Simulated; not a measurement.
# TiBrF3 at 4 levels of theory: results, times and hardware

TiBrF3 has 5 atoms, and is taken here with a charge of +1 and with spin multiplicity 2. A run at the CCSD(T)/def2-SVP level (105 basis functions) finished in 31 s, on 4 threads of an Intel Xeon 6975P-C (Granite Rapids), building on an earlier run. Every run below took under a minute.

Neighbour distances: Ti–Br 2.33 Å, Ti–F 1.72 Å. Single points, run with an electronic-structure code. Settings: unrestricted; no search from other starts; started from an earlier run. Hardware for each run: 4 threads of an Intel Xeon 6975P-C (Granite Rapids).
- PBE-D4 (def2-TZVP, 186 functions): 13 s; energy −3722.29184 hartree
- r²SCAN-D4 (def2-TZVP, 186 functions): 26 s; energy −3723.00183 hartree
- PBE0-D4 (def2-TZVP, 186 functions): 10 s; energy −3722.36223 hartree
- CCSD(T) (def2-SVP, 105 functions; 17 frozen orbitals): 31 s; energy −3719.43460 hartree, correlation energy −1.12907 hartree

No ratio to PBE-D4/def2-TZVP is drawn for r²SCAN-D4/def2-TZVP, PBE0-D4/def2-TZVP or CCSD(T)/def2-SVP, because of different settings or a start from an earlier run.

The CCSD(T)/def2-SVP run was launched with `dft run in.yaml --threads 4 --pin off --events-out ev --progress --plain --max-ram 3916MiB`.

Times are wall-clock times, each measured once on a host shared with other jobs, which makes it rough. The program was a development build of December 2026, and later builds may differ in speed. The results hold for the settings shown, and need not be converged.
